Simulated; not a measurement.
# The cost of calculations on AsNH3

AsNH3 has 5 atoms, and is taken here as neutral and with spin multiplicity 2. A geometry optimisation at the PBE0/def2-TZVP level (97 basis functions) needed 34 s, on 1 thread of an Arm Neoverse V1. Every run below took under a minute.

Neighbour distances at the start: As–N 1.83 Å, As–H 1.51 to 1.52 Å, N–H 1.01 Å. Geometry optimisation, run with an electronic-structure code. Settings: def2-SVP (61 functions); unrestricted. B3LYP took 20 s on 1 thread of an Intel Xeon Platinum 8488C (Sapphire Rapids). Result: energy −2292.07272 hartree, dipole 1.68 D.

Neighbour distances at the start: As–N 1.73 Å, As–H 1.49 to 1.51 Å, N–H 1.02 Å. Geometry optimisation, computed with an electronic-structure code. Settings: def2-TZVP (97 functions); unrestricted. PBE0 took 34 s on 1 thread of an Arm Neoverse V1. Result: energy −2292.03847 hartree, dipole 1.70 D.

The PBE0/def2-TZVP run was launched with `dft run in.yaml --threads 1 --pin off --events-out ev --progress --plain --max-ram 2176MiB`.

Each time is the wall time of a single run on a host shared with other jobs, which makes it rough. The times of the program are those of a development build of December 2026. Unless noted, its times include a search for a lower state from other starts. Results belong to these settings; their convergence is not shown here.
